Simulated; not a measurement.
# The cost of calculations on LiIn32O48

The system is a supercell of composition LiIn32O48 with a charge of −1 per cell. A run at the HSE06 level (81 atoms, 1×1×1 k mesh) finished in 1.9 min, on 8 threads of an Arm Neoverse V2, building on an earlier run.

Cell: 81 atoms, edges of 10.289 Å, angles of 90°, 13.45 Å³ per atom. Single points with forces, run with an electronic-structure code. Settings: no spin polarisation. Each one ran with 8 threads of an Arm Neoverse V2.
- PBE (plane waves to 420 eV with PAW (an earlier set); 2×2×2 shifted mesh; started from an earlier run; also populations and analysis of states): 78 s; gap 1.38 eV, largest force 0.048 eV/Å
- r²SCAN (plane waves to 500 eV with PAW (an earlier set); 1×1×1 mesh): 14 s; gap 2.92 eV, largest force 0.085 eV/Å
- HSE06 (plane waves to 420 eV with PAW (an earlier set); 1×1×1 mesh; started from an earlier run; also populations and analysis of states): 1.9 min; gap 3.13 eV, largest force 0.144 eV/Å

No ratio to PBE is drawn for r²SCAN or HSE06, since the runs differ in settings. At one k point in this cell, the results of HSE06 may be off.

The HSE06 run was launched with `dft run input.yaml --threads 8 --pin off --max-ram 19783MiB --backend cpu --events-out ev --progress --plain --runs-dir out`.

Times are wall-clock times, each measured once on a host shared with other jobs, which makes it rough. The times of the program are those of a development build of December 2026. Gaps lie between the cell's highest filled and lowest empty level on the k mesh. The results hold for the settings shown, and need not be converged.
